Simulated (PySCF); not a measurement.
# BSiH5OF at 5 levels of theory: results, times and hardware

BSiH5OF (SMILES [BH3-]O[SiH2]F) has 9 atoms, and is taken here with a charge of −1 and with spin multiplicity 1. A run at the PBE0/def2-SVP level (85 basis functions) finished in 33 s in PySCF, on 1 thread of an Intel Xeon at 2.7 GHz. Every run below took under five minutes.

Neighbour distances include: Si–F 1.64 Å, Si–O 1.55 Å, B–O 1.51 Å, Si–H 1.47 Å. Single points, computed with PySCF 2.14.0.
- PBE (def2-TZVP, 160 functions; density fitting): 31 s on 1 thread of an Arm Neoverse V1; energy −496.53354 hartree, HOMO–LUMO gap 7.55 eV
- TPSS (cc-pVTZ, 194 functions; also forces): 3.4 min on 1 thread of an Intel Xeon at 2.7 GHz; energy −492.72014 hartree, HOMO–LUMO gap 5.50 eV
- HF (def2-SVP, 85 functions; also forces): 8.7 s on 1 thread of an Intel Xeon at 2.7 GHz; energy −490.70856 hartree, HOMO–LUMO gap 14.74 eV
- B3LYP (6-31G*, 74 functions; Cartesian functions; also forces): 28 s on 1 thread of an Intel Xeon at 2.7 GHz; energy −492.56622 hartree, HOMO–LUMO gap 6.90 eV
- PBE0 (def2-SVP, 85 functions; also forces): 33 s on 1 thread of an Intel Xeon at 2.7 GHz; energy −491.97193 hartree, HOMO–LUMO gap 7.78 eV

At the same numerical settings on the same kind of machine, PBE0/def2-SVP took about 3.8 times as long as HF/def2-SVP. No ratio to HF/def2-SVP is drawn for B3LYP/6-31G*, since the runs differ in settings.

The PBE0/def2-SVP run was launched with `OMP_NUM_THREADS=1 python input.py`.

Each time is the wall time of a single run on a host shared with other jobs, which makes it rough. The results hold for the settings shown, and need not be converged.
